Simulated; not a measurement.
# How long does CCSD(T) take for C2H4F?

C2H4F has 7 atoms, and is taken here with a charge of +1 and with spin multiplicity 1. A run at the CCSD(T)/def2-TZVPP level (149 basis functions) took 13 s, on 2 threads of an Arm Neoverse V1. Every run below took under a minute.

Neighbour distances: C–F 1.19 Å, C–H 1.09 to 1.11 Å. No bond of normal length joins CH4 and CF, which come within 1.94 Å. Single points, computed with an electronic-structure code. Settings: def2-TZVPP (149 functions). Each run used 2 threads of an Arm Neoverse V1.
- PBE-D4: 0.95 s; energy −177.85539 hartree
- r²SCAN-D4: 2.1 s; energy −177.96219 hartree
- B3LYP-D4: 1.2 s; energy −178.06051 hartree
- PBE0-D4: 1.3 s; energy −177.85607 hartree, HOMO–LUMO gap 6.08 eV
- ωB97M-V: 4.0 s; energy −177.98592 hartree
- CCSD(T) (3 frozen orbitals): 13 s; energy −177.73042 hartree, correlation energy −0.61120 hartree

With matching settings and hardware, ωB97M-V took about 1.9 times as long as r²SCAN-D4, and CCSD(T) about 6.2 times.

The CCSD(T) run was launched with `dft run in.yaml --threads 2 --pin off --events-out ev --progress --plain --max-ram 4352MiB`.

Times are wall-clock times, each measured once on a host shared with other jobs, which makes it rough. The program was a development build of December 2026, and later builds may differ in speed. Unless noted, its times include a search for a lower state from other starts. Results belong to these settings; their convergence is not shown here.
